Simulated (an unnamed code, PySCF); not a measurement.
# C5H11P2: results and run times by method

C5H11P2 (SMILES CC1=CC[PH+](P)C1) has 18 atoms, and is taken here with a charge of +1 and with spin multiplicity 1. A run at the CCSD(T)/def2-SVP level (161 basis functions) needed 45 s in the unnamed code, on 4 threads of an Arm Neoverse V1.

Neighbour distances include: P–P 2.22 Å, C–P 1.84 Å, C–C 1.34 to 1.53 Å, P–H 1.41 to 1.43 Å. Single points, run with the unnamed code. Hardware for each run: 4 threads of an Arm Neoverse V1.

| Method | Basis | Energy (hartree) | Correlation energy (hartree) | Wall time | Notes |
| --- | --- | --- | --- | --- | --- |
| MP2 | def2-TZVPP (393 functions) | −878.21713 | −1.12779 | 15 s | 15 frozen orbitals |
| CCSD(T) | def2-SVP (161 functions) | −877.67411 | −1.04177 | 45 s | 15 frozen orbitals |

No ratio is drawn from the two times, since the runs differ in settings.

Another geometry was used too. Neighbour distances include: P–P 2.16 Å, C–P 1.83 Å, C–C 1.33 to 1.52 Å, P–H 1.39 to 1.40 Å. TDDFT calculation with polarisability, run with PySCF 2.14.0 (with in-house routines). Settings: def2-SVPD (236 functions); density fitting; PBE0 (6 singlets and 2 triplets). Result: lowest singlet excitation 5.10 eV, HOMO–LUMO gap 6.10 eV.

Another geometry was used too. Neighbour distances include: P–P 2.16 Å, C–P 1.83 to 1.84 Å, C–C 1.33 to 1.52 Å, P–H 1.38 to 1.40 Å. Single point, run with the unnamed code. Settings: def2-SVP (161 functions); no search from other starts. r²SCAN-D4 took 3.0 s on 4 threads of an Arm Neoverse V1. Result: energy −879.07442 hartree.

The CCSD(T)/def2-SVP run was launched with `dft run input.yaml --threads 4 --pin off --max-ram 7830MiB --events-out events.jsonl --progress --plain --runs-dir runs`.

Each time is the wall time of a single run on a host shared with other jobs, which makes it rough. The times of the unnamed code are those of a development build of December 2026. Unless noted, its times include a search for a lower state from other starts. The results hold for the settings shown, and need not be converged.
